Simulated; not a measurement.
BSi2H at 13 levels of theory: results, times and hardware

BSi2H has 4 atoms, and is taken here as neutral and with spin multiplicity 3, which need not be its ground state. A run at the CCSDT(Q)/cc-pVDZ level (55 basis functions) finished in 58 s, on 1 thread of an Arm Neoverse V1. Every run below took under a minute.

Neighbour distances: Si–Si 2.17 Å, B–Si 1.94 to 1.95 Å, Si–H 1.49 Å. Single points, computed with an electronic-structure code. Settings: cc-pVDZ (55 functions). Hardware for each run: 1 thread of an Arm Neoverse V1.

Method            Energy (hartree)  Correlation energy (hartree)  Dipole (D)  Wall time  Notes
BLYP              −604.24466        –                             –           1.6 s      unrestricted
PBE               −603.93069        –                             –           1.8 s      unrestricted
r²SCAN            −604.19767        –                             1.43        6.0 s      unrestricted; also forces
HF                −602.96269        –                             –           1.1 s      unrestricted
B3LYP             −604.29421        –                             –           2.6 s      unrestricted
PBE0              −603.98520        –                             1.52        2.9 s      unrestricted; also forces
ωB97M-V           −604.20152        –                             1.61        14 s       unrestricted; also forces
B2PLYP            −603.97501        –                             –           3.5 s      11 frozen orbitals; unrestricted
RPA@PBE           −603.36836        −0.43268                      –           3.3 s      11 frozen orbitals; unrestricted
SC-NEVPT2(10,10)  −603.19748        –                             –           24 s       frozen core; restricted open-shell
CCSD(T)           −603.24214        −0.27945                      –           12 s       11 frozen orbitals; unrestricted; also forces
CCSDT(Q)          −603.24562        −0.28293                      –           58 s       11 frozen orbitals; unrestricted

No ratio to PBE is drawn for the higher levels, because of different settings or searches for a lower state. CCSDT(Q) lies 3.48 millihartree below CCSD(T).

Another geometry was used too. Neighbour distances: Si–Si 2.18 Å, B–Si 1.92 to 1.97 Å, Si–H 1.51 Å. The geometry need not be a minimum. Single points, computed with an electronic-structure code. Each one ran with 1 thread of an Arm Neoverse V1.

Method  Basis                   Energy (hartree)  Correlation energy (hartree)  Wall time  Notes
PBE     cc-pVDZ (55 functions)  −603.93059        –                             1.7 s      unrestricted
MP2     6-31G (37 functions)    −602.99856        −0.15418                      0.81 s     11 frozen orbitals; restricted open-shell; no search from other starts; also forces

No ratio is drawn from the two times, since the runs differ in settings.

The CCSDT(Q)/cc-pVDZ run was launched with:
    dft run in.yaml --threads 1 --pin off --events-out ev --progress --plain --max-ram 2393MiB

Times are wall-clock times, each measured once on a shared host, where other jobs can slow it. The times of the program are those of a development build of December 2026. Unless noted, its times include a search for a lower state from other starts. The results hold for the settings shown, and need not be converged.
